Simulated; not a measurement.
# How long does r²SCAN take for Ir4Pt3?

The system is a crystal of composition Ir4Pt3. A run at the r²SCAN level (7 atoms, 12×12×2 k mesh) finished in 33 s, on 1 thread of an Arm Neoverse V2.

Cell: 7 atoms, space group P-3m1, edges of 2.771, 2.771 and 15.807 Å, angles of 90°, 90° and 120°, 15.02 Å³ per atom. Single points with forces and stress, computed with an electronic-structure code. Settings: a 12×12×2 k mesh; no spin polarisation. Each run used 1 thread of an Arm Neoverse V2.
- PBE (plane waves to 420 eV with PAW): 15 s; no gap, pressure 0.2 GPa, largest force 0.039 eV/Å
- r²SCAN (plane waves to 500 eV with PAW): 33 s; no gap, pressure −6.7 GPa, largest force 0.134 eV/Å

No ratio is drawn from the two times, since the runs differ in settings.

The r²SCAN run was launched with `dft run input.yaml --threads 1 --pin off --max-ram 2560MiB --backend cpu --events-out ev --progress --plain --runs-dir out`.

Times are wall-clock times, each measured once on a host shared with other jobs, which makes it rough. The program was a development build of December 2026, and later builds may differ in speed. The results hold for the settings shown, and need not be converged.
